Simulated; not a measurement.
What PBE and CCSD(T) cost for CH6LiSi

CH6LiSi (SMILES C[SiH3].[Li+]) has 9 atoms, and is taken here with a charge of +1 and with spin multiplicity 1. A run at the CCSD(T)/def2-TZVPPD level (209 basis functions) took 45 s, on 2 threads of an Arm Neoverse V1. Every run below took under a minute.

Neighbour distances: Si–C 1.92 Å, Si–H 1.48 Å, C–H 1.10 Å. No bond of normal length joins Li and CH6Si, which come within 2.58 Å. Single points, computed with an electronic-structure code. Settings: def2-TZVPPD (209 functions). Each run used 2 threads of an Arm Neoverse V1.

Method     Energy (hartree)  Correlation energy (hartree)  HOMO–LUMO gap (eV)  Wall time  Notes
PBE-D4     −338.29074        –                             –                   2.2 s
r²SCAN-D4  −338.47342        –                             –                   4.6 s
B3LYP-D4   −338.57654        –                             –                   3.9 s
PBE0-D4    −338.33755        –                             7.13                3.3 s
ωB97M-V    −338.46161        –                             –                   11 s
CCSD(T)    −337.98006        −0.40583                      –                   45 s       6 frozen orbitals

With matching settings and hardware, r²SCAN-D4 took about 2.1 times as long as PBE-D4, ωB97M-V about 5.1 times and CCSD(T) about 21 times.

The CCSD(T) run was launched with:
    dft run in.yaml --threads 2 --pin off --events-out ev --progress --plain --max-ram 5222MiB

Times are wall-clock times, each measured once on a shared host, where other jobs can slow it. The program was a development build of December 2026, and later builds may differ in speed. Unless noted, its times include a search for a lower state from other starts. The results hold for the settings shown, and need not be converged.
